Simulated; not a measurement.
Timings for BaCo2Ge2: PBE and r²SCAN

The system is a crystal of composition BaCo2Ge2. A relaxation of cell and atoms at the r²SCAN level (5 atoms, 14×14×14 k mesh) finished in 24 min, on 1 thread of an Arm Neoverse N1.

Starting cell: 5 atoms, space group I4/mmm, edges of 6.758 Å, angles of 145.3°, 145.3° and 49.8°, 19.87 Å³ per atom. Relaxations of cell and atoms, computed with an electronic-structure code. Settings: a 14×14×14 k mesh; no spin polarisation. Hardware for each run: 1 thread of an Arm Neoverse N1.

Method  Basis        Relaxed volume (Å³/atom)  Gap (eV)  Wall time
PBE     PAW, 420 eV  19.82                     none      6.8 min
r²SCAN  PAW, 500 eV  19.57                     none      24 min

No ratio is drawn from the two times, since the runs differ in settings.

The r²SCAN run was launched with:
    dft run input.yaml --threads 1 --pin off --max-ram 2560MiB --backend cpu --events-out ev --progress --plain --runs-dir out

Each time is the wall time of a single run on a host shared with other jobs, which makes it rough. The program was a development build of December 2026, and later builds may differ in speed. The results hold for the settings shown, and need not be converged.
